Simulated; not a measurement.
What PBE and CCSD(T) cost for ZrSi6

ZrSi6 has 7 atoms, and is taken here with a charge of −1 and with spin multiplicity 2. A run at the CCSD(T)/def2-SVPD level (178 basis functions) took 3.7 min, on 4 threads of an Arm Neoverse V1, building on an earlier run.

Neighbour distances: Zr–Si 2.58 to 3.26 Å, Si–Si 2.41 to 2.73 Å. Single points, computed with an electronic-structure code. Settings: unrestricted; no search from other starts; core potential; started from an earlier run. Each run used 4 threads of an Arm Neoverse V1.

Method     Basis                       Energy (hartree)  Correlation energy (hartree)  Wall time  Notes
PBE-D4     def2-TZVPD (298 functions)  −1783.31438       –                             17 s       also forces
r²SCAN-D4  def2-TZVPD (298 functions)  −1783.99344       –                             42 s
HF         def2-TZVPD (298 functions)  −1780.06992       –                             2.5 min
PBE0-D4    def2-TZVPD (298 functions)  −1783.40844       –                             29 s
MP2        def2-TZVPD (298 functions)  −1781.17342       −1.10346                      33 s       30 frozen orbitals
RPA@PBE    def2-TZVPD (298 functions)  −1781.61416       −1.63977                      27 s       30 frozen orbitals
CCSD(T)    def2-SVPD (178 functions)   −1780.46092       −0.98798                      3.7 min    30 frozen orbitals

No ratio to PBE-D4/def2-TZVPD is drawn for the higher levels, since the runs differ in settings. ⟨S²⟩ of the unrestricted determinant reaches 0.90, against 0.75 for a pure spin state.

The CCSD(T)/def2-SVPD run was launched with:
    dft run in.yaml --threads 4 --pin off --events-out ev --progress --plain --max-ram 4787MiB

Times are wall-clock times, each measured once on a host shared with other jobs, which makes it rough. The program was a development build of December 2026, and later builds may differ in speed. Results belong to these settings; their convergence is not shown here.
